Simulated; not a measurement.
# What r²SCAN and CCSD(T) cost for C6H9BSi

C6H9BSi (SMILES Bc1ccccc1[SiH3]) has 17 atoms, and is taken here as neutral and with spin multiplicity 1. A run at the CCSD(T)/def2-SVP level (161 basis functions) needed 48 s, on 4 threads of an Arm Neoverse V1. Every run below took under a minute.

Neighbour distances include: Si–C 1.89 Å, C–C 1.39 to 1.43 Å, B–C 1.54 Å, Si–H 1.49 Å. Single points, run with an electronic-structure code. Each run used 4 threads of an Arm Neoverse V1.
- MP2 (def2-TZVPP, 385 functions; 12 frozen orbitals): 15 s; energy −547.31906 hartree, correlation energy −1.16941 hartree
- CCSD(T) (def2-SVP, 161 functions; 12 frozen orbitals): 48 s; energy −546.84457 hartree, correlation energy −1.07248 hartree

No ratio is drawn from the two times, since the runs differ in settings.

Another geometry was used too. Neighbour distances include: Si–C 1.89 Å, C–C 1.38 to 1.41 Å, B–C 1.54 Å, Si–H 1.46 to 1.47 Å. Single point, computed with an electronic-structure code. Settings: def2-SVP (161 functions); no search from other starts. r²SCAN-D4 took 2.5 s on 4 threads of an Arm Neoverse V1. Result: energy −547.90463 hartree.

The CCSD(T)/def2-SVP run was launched with `dft run input.yaml --threads 4 --pin off --max-ram 7830MiB --events-out events.jsonl --progress --plain --runs-dir runs`.

Times are wall-clock times, each measured once on a shared host, where other jobs can slow it. The times of the program are those of a development build of December 2026. Unless noted, its times include a search for a lower state from other starts. Results belong to these settings; their convergence is not shown here.
